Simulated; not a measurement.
# LiPd2Zn at 2 levels of theory: results, times and hardware

The system is a crystal of composition LiPd2Zn. A relaxation of cell and atoms at the r²SCAN level (4 atoms, 14×14×14 k mesh) needed 3.1 min, on 1 thread of an Arm Neoverse N1.

Starting cell: 4 atoms, space group Fm-3m, edges of 4.282 Å, angles of 60°, 13.88 Å³ per atom. Relaxations of cell and atoms, run with an electronic-structure code. Settings: a 14×14×14 k mesh; no spin polarisation.
- PBE (plane waves to 420 eV with PAW): 30 s on 1 thread of an Arm Neoverse V1; relaxed volume 13.86 Å³/atom, no gap
- r²SCAN (plane waves to 500 eV with PAW): 3.1 min on 1 thread of an Arm Neoverse N1; relaxed volume 13.40 Å³/atom, no gap

No ratio is drawn from the two times, since the runs differ in hardware and settings.

The r²SCAN run was launched with `dft run input.yaml --threads 1 --pin off --max-ram 2560MiB --backend cpu --events-out ev --progress --plain --runs-dir out`.

Each time is the wall time of a single run on a host shared with other jobs, which makes it rough. The times of the program are those of a development build of December 2026. Results belong to these settings; their convergence is not shown here.
